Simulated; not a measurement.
# CH5AlGeSi: results and run times by method

CH5AlGeSi has 9 atoms, and is taken here as neutral and with spin multiplicity 1. A run at the r²SCAN-D4/def2-SVP level (107 basis functions) finished in 4.2 s, on 2 threads of an Intel Xeon at 2.5 GHz (Skylake/Cascade Lake). Every run below took under ten seconds.

Neighbour distances include: Al–Ge 2.43 Å, Ge–C 2.11 Å, Al–Si 2.47 Å, Si–C 1.88 Å. Single points, run with an electronic-structure code. Each one ran with 2 threads of an Intel Xeon at 2.5 GHz (Skylake/Cascade Lake).

| Method | Basis | Energy (hartree) | Wall time | Notes |
| --- | --- | --- | --- | --- |
| r²SCAN-D4 | def2-SVP (107 functions) | −2649.42732 | 4.2 s | no search from other starts |
| HF | STO-3G (46 functions) | −2616.54936 | 0.85 s |  |

No ratio is drawn from the two times, since the runs differ in settings.

The r²SCAN-D4/def2-SVP run was launched with `dft run input.yaml --threads 2 --pin off --max-ram 4350MiB --events-out events.jsonl --progress --plain --runs-dir runs`.

Each time is the wall time of a single run on a shared host, where other jobs can slow it. The program was a development build of December 2026, and later builds may differ in speed. Unless noted, its times include a search for a lower state from other starts. Results belong to these settings; their convergence is not shown here.
